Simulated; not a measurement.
# TiCo19 at 2 levels of theory: results, times and hardware

The system is a slab of composition TiCo19. A relaxation of the atoms at the r²SCAN+rVV10 level (20 atoms, 12×12×1 k mesh) finished in 7.0 min, on 8 threads of an AMD EPYC 9R45 (Zen 5).

Starting cell: 20 atoms, edges of 4.937, 4.937 and 19.967 Å, angles of 90°, 90° and 120°. Relaxation of the atoms, computed with an electronic-structure code. Further output: populations and fields on a grid. Settings: plane waves to 500 eV with PAW (an earlier set); a 12×12×1 k mesh; spin-polarised. r²SCAN+rVV10 took 7.0 min on 8 threads of an AMD EPYC 9R45 (Zen 5). Result: no gap, net moment 31.38 μB.

Another structure of this composition, at the start: 20 atoms, edges of 4.991, 4.991 and 20.054 Å, angles of 90°, 90° and 120°. Relaxation of the atoms, run with an electronic-structure code. Further output: populations. Settings: plane waves to 420 eV with PAW (an earlier set); a 9×9×1 k mesh; spin-polarised. PBE took 51 s on one NVIDIA H100 GPU and 2 threads of an AMD EPYC 7R13 (Zen 3). Result: no gap, net moment 28.60 μB.

The r²SCAN+rVV10 run was launched with `dft run input.yaml --threads 8 --pin off --max-ram 22528MiB --backend cpu --events-out ev --progress --plain --runs-dir out`.

Times are wall-clock times, each measured once on a host shared with other jobs, which makes it rough. Other jobs may have used the GPU too. The times of the program are those of a development build of December 2026. With spin, its times can include a search for a lower state. Some runs may not have reached the lowest state. The results hold for the settings shown, and need not be converged.
